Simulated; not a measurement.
# What r²SCAN and CCSD(T) cost for C3H10GeOSi

C3H10GeOSi (SMILES C[SiH](C=O)[CH2][GeH3]) has 16 atoms, and is taken here as neutral and with spin multiplicity 1. A run at the CCSD(T)/def2-SVP level (156 basis functions) took 85 s, on 2 threads of an Arm Neoverse V2.

Neighbour distances include: Ge–C 1.97 Å, Si–C 1.87 to 1.93 Å, C–O 1.22 Å, Ge–H 1.53 to 1.54 Å. Single points, run with an electronic-structure code. Hardware for each run: 2 threads of an Arm Neoverse V2.

| Method | Basis | Energy (hartree) | Correlation energy (hartree) | Wall time | Notes |
| --- | --- | --- | --- | --- | --- |
| MP2 | def2-TZVPP (354 functions) | −2559.79758 | −1.12918 | 22 s | 18 frozen orbitals |
| CCSD(T) | def2-SVP (156 functions) | −2559.10552 | −1.02789 | 85 s | 18 frozen orbitals |

No cost ratio is given, since the runs differ in settings.

Another geometry was used too. Neighbour distances include: Ge–C 1.99 Å, Si–C 1.89 to 1.92 Å, C–O 1.21 Å, Ge–H 1.49 to 1.52 Å. Single point, computed with an electronic-structure code. Settings: def2-SVP (156 functions); no search from other starts. r²SCAN-D4 took 4.2 s on 2 threads of an Arm Neoverse V2. Result: energy −2561.39775 hartree, HOMO–LUMO gap 3.29 eV.

The CCSD(T)/def2-SVP run was launched with `dft run input.yaml --threads 2 --pin off --max-ram 5220MiB --events-out events.jsonl --progress --plain --runs-dir runs`.

Each time is the wall time of a single run on a shared host, where other jobs can slow it. The program was a development build of December 2026, and later builds may differ in speed. Unless noted, its times include a search for a lower state from other starts. Results belong to these settings; their convergence is not shown here.
